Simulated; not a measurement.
# How long does B3LYP take for SiNH5O?

SiNH5O has 8 atoms, and is taken here as neutral and with spin multiplicity 1. A geometry optimisation at the B3LYP/def2-SVP level (71 basis functions) took 49 s, on 1 thread of an Arm Neoverse V1.

Neighbour distances at the start: Si–O 1.69 Å, Si–H 1.55 Å, O–H 0.97 Å, N–H 1.02 to 1.04 Å. No bond of normal length joins SiH2O and NH3, which come within 2.35 Å. Geometry optimisation, computed with an electronic-structure code. Settings: def2-SVP (71 functions). B3LYP took 49 s on 1 thread of an Arm Neoverse V1. Result: energy −422.30769 hartree, dipole 5.28 D.

Neighbour distances at the start: Si–O 1.71 Å, Si–H 1.57 Å, O–H 0.98 Å, N–H 1.03 to 1.04 Å. No bond of normal length joins SiH2O and NH3, which come within 2.59 Å. Geometry optimisation, run with an electronic-structure code. Settings: def2-SVP (71 functions). revPBE-D4 took 24 s on 1 thread of an Intel Xeon Platinum 8488C (Sapphire Rapids). Result: energy −422.19735 hartree, dipole 5.31 D.

The B3LYP run was launched with `dft run input.yaml --threads 1 --pin off --max-ram 2048MiB --backend cpu --events-out ev --progress --plain --runs-dir out`.

Each time is the wall time of a single run on a shared host, where other jobs can slow it. The program was a development build of December 2026, and later builds may differ in speed. Unless noted, its times include a search for a lower state from other starts. The results hold for the settings shown, and need not be converged.
